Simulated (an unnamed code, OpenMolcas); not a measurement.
# Timings for C6H12: B3LYP

C6H12 (SMILES CC1CCCC1) has 18 atoms, and is taken here as neutral and with spin multiplicity 3, which need not be its ground state. A run at the B3LYP-D4/def2-TZVP level (258 basis functions) took 87 s in the unnamed code, on 4 threads of an Arm Neoverse V1.

Neighbour distances: C–C 1.52 to 1.56 Å, C–H 1.09 to 1.10 Å. Single point with forces, run with the unnamed code. Settings: def2-TZVP (258 functions); unrestricted. B3LYP-D4 took 87 s on 4 threads of an Arm Neoverse V1. Result: energy −235.67717 hartree, dipole 1.24 D.

Another geometry was used too. Neighbour distances: C–C 1.52 to 1.54 Å, C–H 1.09 to 1.10 Å. Single point with forces, run with OpenMolcas 26.06. Settings: ANO-S-VDZP (144 functions); unrestricted KT2. Result: energy −239.80430 hartree, dipole 0.87 D.

The B3LYP-D4/def2-TZVP run was launched with `dft run input.yaml --threads 4 --pin off --max-ram 11264MiB --backend cpu --events-out ev --progress --plain --runs-dir out`.

Times are wall-clock times, each measured once on a host shared with other jobs, which makes it rough. The times of the unnamed code are those of a development build of December 2026. Unless noted, its times include a search for a lower state from other starts. Results belong to these settings; their convergence is not shown here.
